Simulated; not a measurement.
# Timings for Ta3S8: PBE, PBE0 and more

Ta3S8 has 11 atoms, and is taken here with a charge of −1 and with spin multiplicity 1. A run at the PBE0-D4/def2-TZVP level (416 basis functions) finished in 48 s, on 4 threads of an Arm Neoverse V2. Every run below took under a minute.

Neighbour distances: Ta–Ta 3.11 to 3.62 Å, Ta–S 2.17 to 2.63 Å. Single points, run with an electronic-structure code. Settings: def2-TZVP (416 functions); no search from other starts; core potential. Each one ran with 4 threads of an Arm Neoverse V2.

| Method | Energy (hartree) | HOMO–LUMO gap (eV) | Wall time | Notes |
| --- | --- | --- | --- | --- |
| PBE-D4 | −3356.25231 | 0.57 | 17 s | started from an earlier run |
| r²SCAN-D4 | −3357.36442 | 0.78 | 43 s | started from an earlier run |
| PBE0-D4 | −3356.33445 | 1.97 | 48 s |  |

No ratio to PBE-D4 is drawn for r²SCAN-D4 or PBE0-D4, because of different settings or a start from an earlier run.

The PBE0-D4 run was launched with `dft run in.yaml --threads 4 --pin off --events-out ev --progress --plain --max-ram 6963MiB`.

Times are wall-clock times, each measured once on a shared host, where other jobs can slow it. The times of the program are those of a development build of December 2026. The results hold for the settings shown, and need not be converged.
